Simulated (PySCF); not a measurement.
# TlI3: results and run times by method

TlI3 has 4 atoms, and is taken here as neutral and with spin multiplicity 1. A run at the B3LYP level (104 basis functions) took 6.3 s in PySCF, on 2 threads of an Arm Neoverse V1, building on an earlier run. Every run below took under ten seconds.

Neighbour distances: Tl–I 2.76 Å. Single points with forces, computed with PySCF 2.14.0. Settings: Tl def2-SVP with ECP60, I def2-SVP with ECP28 (104 functions); density fitting; started from an earlier run. Each run used 2 threads of an Arm Neoverse V1.
- revPBE: 6.2 s; energy −1065.94139 hartree, HOMO–LUMO gap 1.88 eV
- M06-L: 7.1 s; energy −1066.35619 hartree, HOMO–LUMO gap 2.18 eV
- B3LYP: 6.3 s; energy −1066.08303 hartree, HOMO–LUMO gap 3.15 eV
- PBE0: 6.3 s; energy −1065.77886 hartree, HOMO–LUMO gap 3.57 eV

No ratio to revPBE is drawn for M06-L, B3LYP or PBE0, because of a start from an earlier run.

The B3LYP run was launched with `OMP_NUM_THREADS=2 python run.py`.

Times are wall-clock times, each measured once on a host shared with other jobs, which makes it rough. The results hold for the settings shown, and need not be converged.
